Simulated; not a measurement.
# Timings for Al2Cl4F2: r²SCAN, CCSD(T) and more

Al2Cl4F2 has 8 atoms, and is taken here as neutral and with spin multiplicity 1. A run at the CCSD(T)/def2-SVP level (136 basis functions) finished in 32 s, on 2 threads of an AMD EPYC 7R43 (Zen 3). Every run below took under a minute.

Neighbour distances: Al–Cl 2.07 to 2.29 Å, Al–Al 2.97 Å, Al–F 1.65 to 1.82 Å. Single points, run with an electronic-structure code. Each run used 2 threads of an AMD EPYC 7R43 (Zen 3).

| Method | Basis | Energy (hartree) | Correlation energy (hartree) | HOMO–LUMO gap (eV) | Dipole (D) | Wall time | Notes |
| --- | --- | --- | --- | --- | --- | --- | --- |
| PBE0 | def2-SVPD (202 functions) | −2523.97742 | – | 8.37 | 0.85 | 14 s | also forces |
| MP2 | def2-TZVPP (314 functions) | −2522.78613 | −1.39681 | – | – | 20 s | 32 frozen orbitals |
| CCSD(T) | def2-SVP (136 functions) | −2521.42462 | −1.08696 | – | – | 32 s | 32 frozen orbitals |

No ratio to PBE0/def2-SVPD is drawn for MP2/def2-TZVPP or CCSD(T)/def2-SVP, since the runs differ in settings.

Another geometry was used too. Neighbour distances: Al–Cl 2.01 to 2.24 Å, Al–Al 3.00 Å, Al–F 1.65 to 1.91 Å. Single point, computed with an electronic-structure code. Settings: def2-SVP (136 functions); no search from other starts. r²SCAN-D4 took 5.4 s on 2 threads of an AMD EPYC 7R43 (Zen 3). Result: energy −2524.71014 hartree, HOMO–LUMO gap 7.52 eV.

The CCSD(T)/def2-SVP run was launched with `dft run input.yaml --threads 2 --pin off --max-ram 6090MiB --events-out events.jsonl --progress --plain --runs-dir runs`.

Times are wall-clock times, each measured once on a host shared with other jobs, which makes it rough. The times of the program are those of a development build of December 2026. Unless noted, its times include a search for a lower state from other starts. The results hold for the settings shown, and need not be converged.
